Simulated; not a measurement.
# The cost of calculations on WInO3

The system is a crystal of composition WInO3. A run at the r²SCAN level (5 atoms, 8×8×8 k mesh) needed 16 s, on 1 thread of an Arm Neoverse N1.

Cell: 5 atoms, space group Pm-3m, edges of 4.005 Å, angles of 90°, 12.85 Å³ per atom. Single points with forces and stress, run with an electronic-structure code. Settings: an 8×8×8 k mesh; no spin polarisation. Each run used 1 thread of an Arm Neoverse N1.
- PBE (plane waves to 420 eV with PAW; also bands on a path, DOS, Bader charges, populations and fields on a grid): 93 s; no gap, pressure 0.0 GPa
- r²SCAN (plane waves to 500 eV with PAW): 16 s; no gap, pressure −4.9 GPa

No cost ratio is given, since the runs differ in settings.

The r²SCAN run was launched with `dft run input.yaml --threads 1 --pin off --max-ram 2560MiB --backend cpu --events-out ev --progress --plain --runs-dir out`.

Each time is the wall time of a single run on a host shared with other jobs, which makes it rough. The times of the program are those of a development build of December 2026. Results belong to these settings; their convergence is not shown here.
